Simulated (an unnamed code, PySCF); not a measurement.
# The cost of calculations on C5H8O2

C5H8O2 (SMILES CC(=O)C=CCO) has 15 atoms, and is taken here as neutral and with spin multiplicity 1.

Neighbour distances: C–O 1.22 to 1.40 Å, C–C 1.34 to 1.51 Å, O–H 0.98 Å, C–H 1.08 to 1.10 Å. Single points, computed with the unnamed code. Each run used 4 threads of an Arm Neoverse V1.

| Method | Basis | Energy (hartree) | Wall time | Notes |
| --- | --- | --- | --- | --- |
| r²SCAN-D4 | def2-SVP (138 functions) | −345.31371 | 1.7 s | no search from other starts |
| HF | STO-3G (43 functions) | −339.30033 | 0.18 s |  |

No cost ratio is given, since the runs differ in settings.

Another geometry was used too. Neighbour distances: C–O 1.22 to 1.38 Å, C–C 1.35 to 1.51 Å, O–H 0.98 Å, C–H 1.09 to 1.12 Å. Single point with fields on a grid, run with PySCF 2.14.0 (with in-house routines). Settings: ma-def2-SVP (166 functions); density fitting; ωB97X-D3(BJ). Result: energy −345.65347 hartree, HOMO–LUMO gap 10.11 eV, dipole 4.38 D.

The r²SCAN-D4/def2-SVP run was launched with `dft run input.yaml --threads 4 --pin off --max-ram 8700MiB --events-out events.jsonl --progress --plain --runs-dir runs`.

Times are wall-clock times, each measured once on a shared host, where other jobs can slow it. The times of the unnamed code are those of a development build of December 2026. Unless noted, its times include a search for a lower state from other starts. The results hold for the settings shown, and need not be converged.
